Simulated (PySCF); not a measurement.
# Timings for C3H3BN2O2: KT3, PBE0 and more

C3H3BN2O2 (SMILES N#CCOB(O)C#N) has 11 atoms, and is taken here as neutral and with spin multiplicity 1. An NMR calculation at the PBE0/pcSseg-1 level (151 basis functions) took 12 s in PySCF, on 1 thread of an Arm Neoverse V1. Every run below took under a minute.

Neighbour distances include: C–O 1.40 Å, C–N 1.16 Å, B–O 1.34 to 1.36 Å, C–C 1.47 Å. NMR calculations, run with PySCF 2.14.0 (with in-house routines). Settings: pcSseg-1 (151 functions); density fitting. Hardware for each run: 1 thread of an Arm Neoverse V1.

| Method | Mean C shielding (ppm) | Mean H shielding (ppm) | HOMO–LUMO gap (eV) | Wall time |
| --- | --- | --- | --- | --- |
| KT3 | 92.4 | 26.71 | 6.03 | 20 s |
| OPBE | 90.8 | 26.53 | 6.02 | 20 s |
| BHandHLYP | 84.6 | 26.87 | 10.71 | 12 s |
| CAM-B3LYP | 82.9 | 26.70 | 10.96 | 17 s |
| PBE0 | 85.6 | 26.62 | 8.34 | 12 s |

With matching settings and hardware, PBE0 took about 0.57 times as long as KT3. A ratio under one can come from fewer iterations or a quieter host.

Each time is the wall time of a single run on a host shared with other jobs, which makes it rough. Results belong to these settings; their convergence is not shown here.
